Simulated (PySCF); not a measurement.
# What PBE and B3LYP cost for CHLiNO

CHLiNO has 5 atoms, and is taken here with a charge of +1 and with spin multiplicity 1. A run at the B3LYP-D3(BJ)/def2-TZVP level (113 basis functions) finished in 1.1 s in PySCF, on 1 thread of an Intel Xeon 6975P-C (Granite Rapids). Every run below took under ten seconds.

Neighbour distances: C–O 1.14 Å, C–N 1.25 Å, Li–N 1.95 Å, N–H 1.03 Å. Single points, run with PySCF 2.14.0 (with in-house routines). Settings: def2-TZVP (113 functions); density fitting. Each one ran with 1 thread of an Intel Xeon 6975P-C (Granite Rapids).

| Method | Energy (hartree) | HOMO–LUMO gap (eV) | Wall time |
| --- | --- | --- | --- |
| OPBE | −175.99809 | 6.42 | 2.1 s |
| PBE-D3(BJ) | −175.87789 | 6.31 | 2.4 s |
| M06-L | −176.08051 | 6.94 | 3.7 s |
| B3LYP-D3(BJ) | −176.09235 | 8.15 | 1.1 s |
| HSE06 | −175.89119 | 8.11 | 2.6 s |
| PBE0-D3(BJ) | −175.87550 | 8.83 | 1.1 s |

No ratio to PBE-D3(BJ) is drawn for the higher levels, because of different settings or a very short run.

Each time is the wall time of a single run on a host shared with other jobs, which makes it rough. Results belong to these settings; their convergence is not shown here.
